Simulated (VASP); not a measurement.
# What PBE and r²SCAN cost for BeH2

The system is a crystal of composition BeH2. A run at the r²SCAN level (18 atoms, 6×6×6 k mesh) finished in 8.0 min in VASP, with 1 MPI rank on an Intel Xeon.

Cell: 18 atoms, space group P6_5, edges of 6.750, 6.750 and 4.156 Å, angles of 90°, 90° and 120°, 9.11 Å³ per atom. Single points with forces and stress, computed with VASP 6.6.1. Settings: a 6×6×6 k mesh; no spin polarisation. Each one ran with 1 MPI rank on an Intel Xeon.

| Method | Basis | Gap (eV) | Pressure (GPa) | Largest force (eV/Å) | Wall time | Notes |
| --- | --- | --- | --- | --- | --- | --- |
| PBE | PAW (Be, H), 600 eV | 6.06 | 0.0 | 0.005 | 2.1 min |  |
| r²SCAN | PAW (Be, H), 660 eV | 6.48 | −0.5 | 0.050 | 8.0 min | also fields on a grid |

No cost ratio is given, since the runs differ in settings. The time of r²SCAN includes a first step with PBE, which took 2.1 min.

Each step of the r²SCAN run was launched with `mpirun -np 1 vasp_std > vasp.out`.

Each time is the wall time of a single run on a shared host, where other jobs can slow it. Gaps are read on the k mesh, which can miss the band edges. The results hold for the settings shown, and need not be converged.
